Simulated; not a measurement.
# AlSnSiH4 at 2 levels of theory: results, times and hardware

AlSnSiH4 has 7 atoms, and is taken here as neutral and with spin multiplicity 2. A run at the r²SCAN-D4/def2-SVP level (82 basis functions) finished in 6.6 s, on 1 thread of an Intel Xeon Platinum 8488C (Sapphire Rapids).

Neighbour distances: Sn–Si 2.60 Å, Al–Sn 2.99 Å, Al–Si 2.50 Å, Al–H 1.55 to 1.70 Å. No bond of normal length joins AlSnSiH3 and H, which come within 2.13 Å. Single points, run with an electronic-structure code. Settings: unrestricted. Hardware for each run: 1 thread of an Intel Xeon Platinum 8488C (Sapphire Rapids).
- r²SCAN-D4 (def2-SVP, 82 functions; no search from other starts; core potential): 6.6 s; energy −748.32311 hartree
- HF (STO-3G, 49 functions): 11 s; energy −6489.97489 hartree

No ratio is drawn from the two times, since the runs differ in settings. ⟨S²⟩ of the unrestricted determinant reaches 1.27, against 0.75 for a pure spin state.

The r²SCAN-D4/def2-SVP run was launched with `dft run input.yaml --threads 1 --pin off --max-ram 2610MiB --events-out events.jsonl --progress --plain --runs-dir runs`.

Times are wall-clock times, each measured once on a shared host, where other jobs can slow it. The program was a development build of December 2026, and later builds may differ in speed. Unless noted, its times include a search for a lower state from other starts. The results hold for the settings shown, and need not be converged.
